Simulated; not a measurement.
# CH2AlCuGe: results and run times by method

CH2AlCuGe has 6 atoms, and is taken here as neutral and with spin multiplicity 1. A run at the CCSD(T)/def2-SVP level (105 basis functions) needed 13 s, on 2 threads of an Arm Neoverse V2. Every run below took under a minute.

Neighbour distances include: Cu–Ge 2.60 Å, Cu–Al 2.41 Å, Ge–C 1.79 Å, Cu–C 2.00 Å. Single points, computed with an electronic-structure code. Hardware for each run: 2 threads of an Arm Neoverse V2.

| Method | Basis | Energy (hartree) | Correlation energy (hartree) | Wall time | Notes |
| --- | --- | --- | --- | --- | --- |
| MP2 | def2-TZVPP (213 functions) | −3996.56786 | −1.36655 | 9.3 s | 20 frozen orbitals |
| CCSD(T) | def2-SVP (105 functions) | −3995.41030 | −0.82960 | 13 s | 20 frozen orbitals |

No cost ratio is given, since the runs differ in settings.

The CCSD(T)/def2-SVP run was launched with `dft run input.yaml --threads 2 --pin off --max-ram 4350MiB --events-out events.jsonl --progress --plain --runs-dir runs`.

Each time is the wall time of a single run on a shared host, where other jobs can slow it. The times of the program are those of a development build of December 2026. Unless noted, its times include a search for a lower state from other starts. Results belong to these settings; their convergence is not shown here.
